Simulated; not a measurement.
# Timings for W11CS24: PBE and r²SCAN

The system is a supercell of composition W11CS24. A run at the r²SCAN level (36 atoms, 4×3×2 k mesh) needed 2.9 min, on 4 threads of an Arm Neoverse V1.

Starting cell: 36 atoms, edges of 6.360, 9.540 and 12.500 Å, angles of 90°, 90° and 120°, 18.24 Å³ per atom. Relaxation of the atoms, computed with an electronic-structure code. Further output: populations and field gradients. Settings: plane waves to 420 eV with PAW; a 4×3×2 k mesh; no spin polarisation. PBE took 13 min on 4 threads of an Arm Neoverse V1. Result: gap 0.02 eV.

Cell: 36 atoms, edges of 6.360, 9.540 and 12.500 Å, angles of 90°, 90° and 120°, 18.24 Å³ per atom. Its atoms' positions may differ from those above. Single point with forces, stress, populations and field gradients, run with an electronic-structure code. Settings: plane waves to 500 eV with PAW; a 4×3×2 k mesh; no spin polarisation. r²SCAN took 2.9 min on 4 threads of an Arm Neoverse V1. Result: gap 0.02 eV, pressure 0.6 GPa, largest force 0.382 eV/Å.

The r²SCAN run was launched with `dft run input.yaml --threads 4 --pin off --max-ram 8192MiB --backend cpu --events-out ev --progress --plain --runs-dir out`.

Times are wall-clock times, each measured once on a host shared with other jobs, which makes it rough. The program was a development build of December 2026, and later builds may differ in speed. Gaps lie between the cell's highest filled and lowest empty level on the k mesh. Results belong to these settings; their convergence is not shown here.
